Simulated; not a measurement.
# CH7GaN2O at 2 levels of theory: results, times and hardware

CH7GaN2O (SMILES C[NH][Ga]([NH2])[OH]) has 12 atoms, and is taken here as neutral and with spin multiplicity 3, which need not be its ground state. A run at the PBE0/def2-SVPD level (177 basis functions) finished in 18 s, on 2 threads of an Arm Neoverse V1. Every run below took under a minute.

Neighbour distances include: Ga–O 1.79 Å, Ga–N 1.81 to 1.82 Å, C–N 1.44 Å, O–H 0.96 Å. Single point, computed with an electronic-structure code. Settings: def2-SVPD (177 functions); unrestricted. PBE0 took 18 s on 2 threads of an Arm Neoverse V1. Result: energy −2150.89257 hartree.

Another geometry was used too. Neighbour distances include: Ga–O 1.74 Å, Ga–N 1.84 Å, C–N 1.46 Å, O–H 0.95 Å. Single point, run with an electronic-structure code. Settings: def2-SVP (123 functions); unrestricted; no search from other starts. r²SCAN-D4 took 5.1 s on 2 threads of an Arm Neoverse V1. Result: energy −2151.24137 hartree.

The PBE0/def2-SVPD run was launched with `dft run input.yaml --threads 2 --pin off --max-ram 5220MiB --events-out events.jsonl --progress --plain --runs-dir runs`.

Each time is the wall time of a single run on a host shared with other jobs, which makes it rough. The program was a development build of December 2026, and later builds may differ in speed. Unless noted, its times include a search for a lower state from other starts. The results hold for the settings shown, and need not be converged.
